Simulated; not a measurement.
# Timings for SiNH3: r²SCAN, CCSD(T) and more

SiNH3 has 5 atoms, and is taken here with a charge of −1 and with spin multiplicity 2. A run at the CCSD(T)/def2-SVPD level (68 basis functions) took 11 s, on 2 threads of an AMD EPYC (Zen 3). Every run below took under a minute.

Neighbour distances: Si–N 1.84 Å, Si–H 1.55 Å, N–H 1.01 Å. Single points, run with an electronic-structure code. Settings: unrestricted. Each one ran with 2 threads of an AMD EPYC (Zen 3).
- PBE0 (def2-TZVPD, 107 functions; also forces): 9.1 s; energy −345.86701 hartree
- MP2 (def2-TZVPPD, 136 functions; 6 frozen orbitals): 5.4 s; energy −345.45962 hartree, correlation energy −0.33827 hartree
- CCSD(T) (def2-SVPD, 68 functions; 6 frozen orbitals): 11 s; energy −345.27642 hartree, correlation energy −0.32486 hartree

No ratio to PBE0/def2-TZVPD is drawn for MP2/def2-TZVPPD or CCSD(T)/def2-SVPD, since the runs differ in settings. The highest filled level lies above zero in at least one run, where the extra charge is then held only by the finite basis.

Another geometry was used too. Neighbour distances: Si–N 1.80 Å, Si–H 1.48 Å, N–H 1.02 Å. Single point, run with an electronic-structure code. Settings: def2-SVPD (68 functions); unrestricted; no search from other starts. r²SCAN-D4 took 3.6 s on 2 threads of an AMD EPYC (Zen 3). Result: energy −345.82695 hartree.

The CCSD(T)/def2-SVPD run was launched with `dft run input.yaml --threads 2 --pin off --max-ram 4350MiB --events-out events.jsonl --progress --plain --runs-dir runs`.

Each time is the wall time of a single run on a host shared with other jobs, which makes it rough. The program was a development build of December 2026, and later builds may differ in speed. Unless noted, its times include a search for a lower state from other starts. The results hold for the settings shown, and need not be converged.
